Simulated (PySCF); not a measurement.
The cost of calculations on C5H9N

C5H9N (SMILES CC1=NCCC1) has 15 atoms, and is taken here as neutral and with spin multiplicity 1. An NMR calculation at the PBE0/pcSseg-1 level (147 basis functions) took 44 s in PySCF, on 1 thread of an Intel Xeon Platinum 8259CL (Cascade Lake). Every run below took under a minute.

Neighbour distances: C–N 1.26 to 1.44 Å, C–C 1.49 to 1.55 Å, C–H 1.09 Å. NMR calculations, run with PySCF 2.14.0 (with in-house routines). Settings: density fitting. Each run used 1 thread of an Intel Xeon Platinum 8259CL (Cascade Lake).

Method    Basis                     Mean C shielding (ppm)  Mean H shielding (ppm)  HOMO–LUMO gap (eV)  Wall time  Notes
PBE0      pcSseg-1 (147 functions)  121.1                   29.13                   7.68                44 s       also field gradients and fields on a grid
mPW1PW91  cc-pVDZ (129 functions)   134.3                   29.23                   7.90                12 s       continuum solvent, acetonitrile

No cost ratio is given, since the runs differ in settings.

Each time is the wall time of a single run on a host shared with other jobs, which makes it rough. The results hold for the settings shown, and need not be converged.
